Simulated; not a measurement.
The cost of calculations on RuSn7O16

The system is a supercell of composition RuSn7O16. A run at the HSE06 level (24 atoms, 1×1×1 shifted k mesh) took 51 s, on 8 threads of an Arm Neoverse V1, building on an earlier run. Every run below took under a minute.

Cell: 24 atoms, edges of 6.827, 6.827 and 6.476 Å, angles of 90°, 12.58 Å³ per atom. Single points with forces, run with an electronic-structure code. Settings: a 1×1×1 shifted k mesh; spin-polarised; total moment held. Each one ran with 8 threads of an Arm Neoverse V1.

Method  Basis                         Gap (eV)  Largest force (eV/Å)  Net moment (μB)  Wall time  Notes
PBE     PAW (an earlier set), 550 eV  0.74      0.015                 2.00             6.5 s
r²SCAN  PAW (an earlier set), 500 eV  1.16      0.261                 2.00             10 s
HSE06   PAW (an earlier set), 420 eV  2.73      0.189                 2.00             51 s       started from an earlier run; also populations, field gradients and analysis of states

No ratio to PBE is drawn for r²SCAN or HSE06, since the runs differ in settings.

The HSE06 run was launched with:
    dft run input.yaml --threads 8 --pin off --max-ram 19783MiB --backend cpu --events-out ev --progress --plain --runs-dir out

Times are wall-clock times, each measured once on a host shared with other jobs, which makes it rough. The times of the program are those of a development build of December 2026. With spin, its times can include a search for a lower state. Gaps lie between the cell's highest filled and lowest empty level on the k mesh. The 1×1×1 mesh is coarse, and a denser one would cost more. The results hold for the settings shown, and need not be converged.
